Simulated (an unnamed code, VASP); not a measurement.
# The cost of calculations on ScIn3N4

The system is a crystal of composition ScIn3N4. A run at the HSE06 level (8 atoms, 6×6×2 k mesh) needed 1.9 min in the unnamed code, on 4 threads of an Arm Neoverse V1.

Cell: 8 atoms, space group P3m1, edges of 3.544, 3.544 and 11.228 Å, angles of 90°, 90° and 120°, 15.27 Å³ per atom. Single points with forces, stress and bands on a path, computed with the unnamed code. Settings: no spin polarisation. Each run used 4 threads of an Arm Neoverse V1.

| Method | Basis | k mesh | Gap (eV) | Pressure (GPa) | Largest force (eV/Å) | Wall time | Notes |
| --- | --- | --- | --- | --- | --- | --- | --- |
| PBE | PAW, 420 eV | 12×12×2 | 0.60 | 3.3 | 0.130 | 13 s |  |
| r²SCAN | PAW, 500 eV | 12×12×2 | 0.88 | 0.0 | 0.001 | 16 s |  |
| HSE06 | PAW, 420 eV | 6×6×2 | 1.50 | −1.1 | 0.054 | 1.9 min | also fields on a grid |
| PBE0 | PAW, 420 eV | 6×6×2 | 2.14 | −1.3 | 0.060 | 2.0 min |  |

No ratio to PBE is drawn for r²SCAN, HSE06 or PBE0, since the runs differ in settings.

Starting cell: 8 atoms, space group P3m1, edges of 3.569, 3.569 and 11.351 Å, angles of 90°, 90° and 120°, 15.66 Å³ per atom. Relaxation of cell and atoms, run with VASP 6.6.1. Settings: plane waves to 660 eV with PAW (In_d, N, Sc_sv); a 12×12×2 k mesh; no spin polarisation; r²SCAN. Result: relaxed volume 15.34 Å³/atom, gap 0.89 eV.

The HSE06 run was launched with `dft run input.yaml --threads 4 --pin off --max-ram 6451MiB --backend cpu --events-out ev --progress --plain --runs-dir out`.

Times are wall-clock times, each measured once on a shared host, where other jobs can slow it. The times of the unnamed code are those of a development build of December 2026. Gaps are read on the k mesh, which can miss the band edges. The results hold for the settings shown, and need not be converged.
